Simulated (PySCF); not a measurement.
# What WP04 and BHandHLYP cost for C4H9BF2O2

C4H9BF2O2 (SMILES CC(CC(F)F)B(O)O) has 18 atoms, and is taken here as neutral and with spin multiplicity 1. An NMR calculation at the BHandHLYP/pcSseg-1 level (198 basis functions) finished in 21 s in PySCF, on 1 thread of an Intel Xeon 6975P-C (Granite Rapids).

Neighbour distances include: C–F 1.36 Å, B–O 1.35 to 1.36 Å, C–C 1.52 to 1.54 Å, B–C 1.62 Å. NMR calculations, run with PySCF 2.14.0 (with in-house routines). Settings: pcSseg-1 (198 functions); density fitting. Each run used 1 thread of an Intel Xeon 6975P-C (Granite Rapids).
- BHandHLYP (continuum solvent, cyclohexane): 21 s; mean C shielding 136.9 ppm, mean H shielding 29.33 ppm, HOMO–LUMO gap 11.75 eV
- WP04 (continuum solvent, benzene): 22 s; mean C shielding 122.0 ppm, mean H shielding 29.40 ppm, HOMO–LUMO gap 9.16 eV

No cost ratio is given, since the runs differ in settings.

Times are wall-clock times, each measured once on a shared host, where other jobs can slow it. Results belong to these settings; their convergence is not shown here.
